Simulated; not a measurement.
# The cost of calculations on C10H8Br2MnN2

C10H8Br2MnN2 has 23 atoms, and is taken here with a charge of +1 and with spin multiplicity 7, which need not be its ground state. A run at the PBE0-D4/def2-TZVP level (561 basis functions) needed 18 s, on one NVIDIA H100 GPU and 2 threads of an AMD EPYC 7R13 (Zen 3).

Neighbour distances include: Mn–Br 2.39 Å, Mn–N 2.17 Å, C–N 1.35 to 1.36 Å, C–C 1.40 to 1.48 Å. Single points, computed with an electronic-structure code. Settings: def2-TZVP (561 functions); unrestricted; no search from other starts; density fitting. Each one ran with one NVIDIA H100 GPU and 2 threads of an AMD EPYC 7R13 (Zen 3).
- PBE-D4 (started from an earlier run): 11 s; energy −6793.18545 hartree
- r²SCAN-D4 (started from an earlier run): 14 s; energy −6794.46827 hartree
- PBE0-D4: 18 s; energy −6793.40679 hartree

No ratio to PBE-D4 is drawn for r²SCAN-D4 or PBE0-D4, because of different settings or a start from an earlier run.

The PBE0-D4 run was launched with `dft run in.yaml --threads 2 --pin off --events-out ev --progress --plain --max-ram 32768MiB --backend cuda --devices 0, --max-vram 18GiB`.

Each time is the wall time of a single run on a host shared with other jobs, which makes it rough. Other jobs may have used the GPU too. The times of the program are those of a development build of December 2026. The results hold for the settings shown, and need not be converged.
